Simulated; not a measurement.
# What PBE and CCSD(T) cost for BeAsH3

BeAsH3 has 5 atoms, and is taken here with a charge of +1 and with spin multiplicity 2. A run at the CCSD(T)/def2-QZVPP level (215 basis functions) needed 28 min, on 1 thread of an Arm Neoverse V1.

Neighbour distances: Be–As 2.15 Å, As–H 1.53 Å, Be–H 1.34 Å. Single points, run with an electronic-structure code.

| Method | Basis | Energy (hartree) | Correlation energy (hartree) | Wall time | Hardware | Notes |
| --- | --- | --- | --- | --- | --- | --- |
| BLYP | def2-QZVPP (215 functions) | −2252.15133 | – | 12 s | 1 thread, Arm Neoverse V1 | unrestricted |
| PBE | def2-QZVPP (215 functions) | −2251.73205 | – | 11 s | 1 thread, Arm Neoverse V1 | unrestricted |
| B97M-V | def2-QZVPP (215 functions) | −2251.71571 | – | 39 s | 1 thread, Arm Neoverse V1 | unrestricted |
| r²SCAN | def2-QZVPP (215 functions) | −2252.08328 | – | 26 s | 1 thread, Arm Neoverse V1 | unrestricted |
| HF | def2-QZVPP (215 functions) | −2250.30378 | – | 14 s | 1 thread, Arm Neoverse V1 | unrestricted |
| B3LYP | def2-QZVPP (215 functions) | −2252.16157 | – | 12 s | 1 thread, Arm Neoverse V1 | unrestricted |
| PBE0 | def2-QZVPP (215 functions) | −2251.80158 | – | 11 s | 1 thread, Arm Neoverse V1 | unrestricted |
| ωB97M-V | def2-QZVPP (215 functions) | −2251.95651 | – | 38 s | 1 thread, Arm Neoverse V1 | unrestricted |
| B2PLYP | def2-QZVPP (215 functions) | −2251.67000 | – | 22 s | 1 thread, Arm Neoverse V1 | 15 frozen orbitals; unrestricted |
| CCSD(T) | def2-TZVPP (109 functions) | −2250.45193 | −0.20117 | 11 s | 1 × NVIDIA H100 + 2 threads, AMD EPYC 7R13 (Zen 3) | 15 frozen orbitals; restricted open-shell |
| CCSD(T) | def2-QZVPP (215 functions) | −2250.51179 | −0.21302 | 28 min | 1 thread, Arm Neoverse V1 | 15 frozen orbitals; restricted open-shell |

No ratio to PBE/def2-QZVPP is drawn for the higher levels, because of different hardware or settings or searches for a lower state.

The CCSD(T)/def2-QZVPP run was launched with `dft run in.yaml --threads 1 --pin off --events-out ev --progress --plain --max-ram 2393MiB`.

Each time is the wall time of a single run on a shared host, where other jobs can slow it. Other jobs may have used the GPU too. The times of the program are those of a development build of December 2026. Unless noted, its times include a search for a lower state from other starts. Results belong to these settings; their convergence is not shown here.
